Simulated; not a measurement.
# Timings for Si7H12: PBE, PBE0 and more

Si7H12 has 19 atoms, and is taken here as neutral and with spin multiplicity 3, which need not be its ground state. A run at the PBE0-D4/def2-TZVP level (331 basis functions) took 87 s, on 4 threads of an Arm Neoverse V1. Every run below took under five minutes.

Neighbour distances: Si–Si 2.37 to 2.41 Å, Si–H 1.50 to 1.51 Å. Single points, run with an electronic-structure code. Settings: def2-TZVP (331 functions); unrestricted; no search from other starts. Hardware for each run: 4 threads of an Arm Neoverse V1.

| Method | Energy (hartree) | Wall time | Notes |
| --- | --- | --- | --- |
| PBE-D4 | −2032.57786 | 18 s | started from an earlier run |
| PBE0-D4 | −2032.77147 | 87 s |  |
| r²SCANh-D4 | −2033.41134 | 65 s | started from an earlier run |

No ratio to PBE-D4 is drawn for PBE0-D4 or r²SCANh-D4, because of different settings or a start from an earlier run.

The PBE0-D4 run was launched with `dft run in.yaml --threads 4 --pin off --events-out ev --progress --plain --max-ram 6963MiB`.

Each time is the wall time of a single run on a shared host, where other jobs can slow it. The program was a development build of December 2026, and later builds may differ in speed. The results hold for the settings shown, and need not be converged.
